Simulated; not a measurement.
# What PBE and r²SCAN cost for LiScPd2

The system is a crystal of composition LiScPd2. A relaxation of cell and atoms at the r²SCAN level (4 atoms, 12×12×12 k mesh) finished in 47 s, on 1 thread of an Intel Xeon Platinum 8488C (Sapphire Rapids).

Starting cell: 4 atoms, space group Fm-3m, edges of 4.469 Å, angles of 60°, 15.78 Å³ per atom. Relaxations of cell and atoms, computed with an electronic-structure code. Settings: a 12×12×12 k mesh; no spin polarisation.

| Method | Basis | Relaxed volume (Å³/atom) | Gap (eV) | Wall time | Hardware |
| --- | --- | --- | --- | --- | --- |
| PBE | PAW, 420 eV | 16.10 | none | 28 s | 1 thread, Arm Neoverse V1 |
| r²SCAN | PAW, 500 eV | 15.71 | none | 47 s | 1 thread, Intel Xeon Platinum 8488C (Sapphire Rapids) |

No cost ratio is given, since the runs differ in hardware and settings.

The r²SCAN run was launched with `dft run input.yaml --threads 1 --pin off --max-ram 2560MiB --backend cpu --events-out ev --progress --plain --runs-dir out`.

Times are wall-clock times, each measured once on a shared host, where other jobs can slow it. The times of the program are those of a development build of December 2026. The results hold for the settings shown, and need not be converged.
